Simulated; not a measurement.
# How long does r²SCAN take for Li2CrF4?

The system is a crystal of composition Li2CrF4. A run at the r²SCAN level (7 atoms, 12×12×12 k mesh) finished in 3.2 min, on 1 thread of an Arm Neoverse V2.

Starting cell: 7 atoms, space group I4/mmm, edges of 5.743 Å, angles of 139.4°, 139.4° and 58.7°, 11.33 Å³ per atom. Relaxation of cell and atoms, run with an electronic-structure code. Further output: populations. Settings: plane waves to 420 eV with PAW; a 12×12×12 k mesh; spin-polarised. PBE took 12 min on 1 thread of an Arm Neoverse V2. Result: relaxed volume 12.05 Å³/atom, gap 0.27 eV, net moment 4.00 μB.

Another cell: 7 atoms, space group I4/mmm, edges of 6.128 Å, angles of 142.6°, 142.6° and 53.9°, 12.05 Å³ per atom. Single point with forces, stress and populations, computed with an electronic-structure code. Settings: plane waves to 500 eV with PAW; a 12×12×12 k mesh; spin-polarised. r²SCAN took 3.2 min on 1 thread of an Arm Neoverse V2. Result: gap 1.00 eV, pressure −2.7 GPa, largest force 0.031 eV/Å, net moment 4.00 μB.

The r²SCAN run was launched with `dft run input.yaml --threads 1 --pin off --max-ram 2560MiB --backend cpu --events-out ev --progress --plain --runs-dir out`.

Each time is the wall time of a single run on a host shared with other jobs, which makes it rough. The program was a development build of December 2026, and later builds may differ in speed. With spin, its times can include a search for a lower state. Gaps are read on the k mesh, which can miss the band edges. Some runs may not have reached the lowest state. The results hold for the settings shown, and need not be converged.
